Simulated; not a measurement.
# Timings for GaSiPH6O: BLYP, CCSD(T) and more

GaSiPH6O has 10 atoms, and is taken here as neutral and with spin multiplicity 1. A run at the CCSD(T)/def2-TZVPP level (247 basis functions) finished in 4.3 s, on one NVIDIA H100 GPU and 2 threads of an AMD EPYC 7R13 (Zen 3).

Neighbour distances include: Ga–Si 2.43 Å, Ga–O 2.19 Å, Si–P 2.29 Å, P–O 1.73 Å. Single points, computed with an electronic-structure code.

| Method | Basis | Energy (hartree) | Correlation energy (hartree) | HOMO–LUMO gap (eV) | Dipole (D) | Wall time | Hardware | Notes |
| --- | --- | --- | --- | --- | --- | --- | --- | --- |
| BLYP-D4 | def2-TZVPP (247 functions) | −2634.65115 | – | 3.32 | – | 3.0 s | 2 threads, AMD EPYC 7R13 (Zen 3) |  |
| revPBE-D4 | def2-TZVPP (247 functions) | −2634.32381 | – | 3.39 | – | 3.2 s | 2 threads, AMD EPYC 7R13 (Zen 3) |  |
| B97M-V | def2-TZVPP (247 functions) | −2634.04220 | – | 3.77 | – | 13 s | 2 threads, AMD EPYC 7R13 (Zen 3) |  |
| r²SCAN-D4 | def2-TZVPP (247 functions) | −2634.49133 | – | 3.78 | 1.61 | 7.0 s | 2 threads, AMD EPYC 7R13 (Zen 3) | also forces |
| HSE06-D4 | def2-TZVPP (247 functions) | −2633.99227 | – | 4.42 | – | 5.5 s | 2 threads, AMD EPYC 7R13 (Zen 3) |  |
| LC-ωPBE | def2-TZVPP (247 functions) | −2634.10366 | – | 9.80 | – | 4.1 s | 2 threads, AMD EPYC 7R13 (Zen 3) |  |
| PBE0-D4 | def2-TZVPP (247 functions) | −2634.01088 | – | 5.18 | – | 5.5 s | 2 threads, AMD EPYC 7R13 (Zen 3) |  |
| B2PLYP | def2-TZVPP (247 functions) | −2633.92405 | – | – | – | 8.5 s | 2 threads, AMD EPYC 7R13 (Zen 3) | 20 frozen orbitals |
| MP2 | def2-QZVPP (466 functions) | −2632.44116 | −1.04540 | – | – | 4.2 s | 1 × NVIDIA H100 + 2 threads, AMD EPYC 7R13 (Zen 3) | 20 frozen orbitals |
| RPA@PBE | def2-TZVPP (247 functions) | −2632.53243 | −1.27783 | – | – | 7.0 s | 2 threads, AMD EPYC 7R13 (Zen 3) | 20 frozen orbitals |
| CCSD(T) | def2-TZVPP (247 functions) | −2632.16558 | −0.83243 | – | – | 4.3 s | 1 × NVIDIA H100 + 2 threads, AMD EPYC 7R13 (Zen 3) | 20 frozen orbitals |

At the same numerical settings on the same kind of machine, PBE0-D4/def2-TZVPP took about 1.8 times as long as BLYP-D4/def2-TZVPP, B2PLYP/def2-TZVPP about 2.8 times and RPA@PBE/def2-TZVPP about 2.3 times. No ratio to BLYP-D4/def2-TZVPP is drawn for r²SCAN-D4/def2-TZVPP, MP2/def2-QZVPP or CCSD(T)/def2-TZVPP, since the runs differ in hardware or settings.

The CCSD(T)/def2-TZVPP run was launched with `dft run in.yaml --threads 2 --pin off --events-out ev --progress --plain --max-ram 31744MiB --backend cuda --devices 0, --max-vram 18GiB`.

Each time is the wall time of a single run on a host shared with other jobs, which makes it rough. Other jobs may have used the GPU too. The program was a development build of December 2026, and later builds may differ in speed. Unless noted, its times include a search for a lower state from other starts. Results belong to these settings; their convergence is not shown here.
